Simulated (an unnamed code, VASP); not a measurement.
The cost of calculations on ZnBr2

The system is a crystal of composition ZnBr2. A run at the G₀W₀@PBE level (3 atoms, 4×4×4 k mesh) needed 46 min in VASP, with 1 MPI rank on an Intel Xeon.

Cell: 3 atoms, space group R3m, edges of 6.874 Å, angles of 30.6°, 24.88 Å³ per atom. Single points, run with VASP 6.6.1. Settings: a 4×4×4 k mesh; no spin polarisation.

Method       Basis                       Gap (eV)  Pressure (GPa)  Largest force (eV/Å)  Wall time  Hardware                                                 Notes
PBE          PAW (Br, Zn), 500 eV        2.29      2.8             0.132                 46 s       1 MPI rank, Intel Xeon                                   also forces, stress and fields on a grid
r²SCAN       PAW (Br, Zn), 550 eV        2.88      1.2             0.006                 6.0 min    1 MPI rank, Intel Xeon                                   also forces, stress and fields on a grid
HSE06        PAW (Br, Zn), 400 eV        3.46      1.4             0.044                 56 min     1 MPI rank, Intel Xeon Platinum 8488C (Sapphire Rapids)  also forces, stress and fields on a grid
G₀W₀@LDA     PAW (Br_GW, Zn_GW), 500 eV  3.74      –               –                     44 min     1 MPI rank, Intel Xeon                                   293 bands; screening to 140 eV; PRECFOCK = Fast
G₀W₀@PBE     PAW (Br_GW, Zn_GW), 500 eV  3.87      –               –                     46 min     1 MPI rank, Intel Xeon                                   293 bands; screening to 140 eV; PRECFOCK = Fast
G₀W₀@r²SCAN  PAW (Br_GW, Zn_GW), 500 eV  4.20      –               –                     53 min     1 MPI rank, AMD EPYC (Zen 5)                             293 bands; screening to 140 eV; PRECFOCK = Fast

No ratio to PBE is drawn for the higher levels, since the runs differ in hardware or settings. The 3.74 eV of G₀W₀@LDA is a quasiparticle gap; its starting point has 2.02 eV. The times of r²SCAN and HSE06 include a first step with PBE, which took 84 s and 25 s. Of the 53 min for G₀W₀@r²SCAN, the GW step itself took 37 min.

The cell is the same as above. Single points, computed with the unnamed code. Settings: no spin polarisation.

Method    Basis        k mesh  Gap (eV)  Pressure (GPa)  Largest force (eV/Å)  Hardware                                                Notes
PBE       PAW, 420 eV  8×8×8   2.31      2.5             0.107                 2 threads, Arm Neoverse V1                              also forces, stress and bands on a path
r²SCAN    PAW, 500 eV  8×8×8   2.90      0.9             0.016                 2 threads, Arm Neoverse V1                              also forces, stress and bands on a path
HSE06     PAW, 420 eV  4×4×4   3.48      1.6             0.053                 4 threads, Intel Xeon Platinum 8488C (Sapphire Rapids)  also forces, stress and bands on a path
G₀W₀@PBE  PAW, 420 eV  4×4×4   3.81      –               –                     2 threads, Arm Neoverse V1                              515 empty bands; screening to 210 eV; contour deformation

No ratio to PBE is drawn for r²SCAN, HSE06 or G₀W₀@PBE, since the runs differ in hardware or settings. The 3.81 eV of G₀W₀@PBE is a quasiparticle gap; its starting point has 2.30 eV.

Starting cell: 3 atoms, space group R3m, edges of 7.101 Å, angles of 29.5°, 25.58 Å³ per atom. Relaxation of cell and atoms, run with the unnamed code. Settings: plane waves to 500 eV with PAW; an 8×8×8 k mesh; no spin polarisation; r²SCAN+rVV10 on 2 threads of an Intel Xeon at 2.5 GHz (Skylake/Cascade Lake). Result: relaxed volume 24.89 Å³/atom, gap 2.85 eV.

Each step of the G₀W₀@PBE (VASP) run was launched with:
    mpirun -np 1 vasp_std > vasp.out

Each time is the wall time of a single run on a shared host, where other jobs can slow it. The unnamed code was a development build of December 2026. Gaps are read on the k mesh, which can miss the band edges. Results belong to these settings; their convergence is not shown here.
